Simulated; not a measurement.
# NiSe at 3 levels of theory: results, times and hardware

The system is a crystal of composition NiSe. A run at the r²SCAN50 level (4 atoms, 4×4×3 k mesh) took 4.9 min, on 2 threads of an AMD EPYC 9R45 (Zen 5). Every run below took under ten minutes.

Cell: 4 atoms, space group P6_3/mmc, edges of 3.661, 3.661 and 5.356 Å, angles of 90°, 90° and 120°, 15.55 Å³ per atom. Single points with forces and stress, run with an electronic-structure code.
- PBE (plane waves to 420 eV with PAW; 12×12×8 mesh; no spin polarisation; also populations and fields on a grid): 14 s on 1 thread of an Arm Neoverse V2; no gap, pressure −0.3 GPa
- r²SCAN (plane waves to 500 eV with PAW; 12×12×8 mesh; no spin polarisation): 27 s on 1 thread of an Arm Neoverse V2; no gap, pressure −2.6 GPa
- r²SCAN50 (plane waves to 500 eV with PAW; 4×4×3 mesh; spin-polarised; also bands on a path): 4.9 min on 2 threads of an AMD EPYC 9R45 (Zen 5); gap 3.93 eV, pressure 16.6 GPa, net moment 4.00 μB

No ratio to PBE is drawn for r²SCAN or r²SCAN50, since the runs differ in hardware or settings.

The r²SCAN50 run was launched with `dft run input.yaml --threads 2 --pin off --max-ram 5632MiB --backend cpu --events-out ev --progress --plain --runs-dir out`.

Each time is the wall time of a single run on a shared host, where other jobs can slow it. The program was a development build of December 2026, and later builds may differ in speed. With spin, its times can include a search for a lower state. Gaps are read on the k mesh, which can miss the band edges. Some runs may not have reached the lowest state. Results belong to these settings; their convergence is not shown here.
